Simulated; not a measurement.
# Timings for ZrPt: PBE and r²SCAN

The system is a crystal of composition ZrPt. A relaxation of cell and atoms at the r²SCAN level (2 atoms, 6×6×4 k mesh) finished in 21 s, on 1 thread of a virtual AMD Turin (Zen 5). Every run below took under a minute.

Starting cell: 2 atoms, space group P4/mmm, edges of 3.103, 3.103 and 4.068 Å, angles of 90°, 19.59 Å³ per atom. Relaxations of cell and atoms, computed with an electronic-structure code. Settings: a 6×6×4 k mesh; no spin polarisation.

| Method | Basis | Relaxed volume (Å³/atom) | Gap (eV) | Wall time | Hardware |
| --- | --- | --- | --- | --- | --- |
| PBE | PAW, 420 eV | 18.25 | none | 5.0 s | 1 thread, Intel Xeon 6975P-C (Granite Rapids) |
| r²SCAN | PAW, 500 eV | 17.98 | none | 21 s | 1 thread, virtual AMD Turin (Zen 5) |

No ratio is drawn from the two times, since the runs differ in hardware and settings.

The r²SCAN run was launched with `dft run input.yaml --threads 1 --pin off --max-ram 3072MiB --backend cpu --events-out ev --progress --plain --runs-dir out`.

Each time is the wall time of a single run on a shared host, where other jobs can slow it. The program was a development build of December 2026, and later builds may differ in speed. Results belong to these settings; their convergence is not shown here.
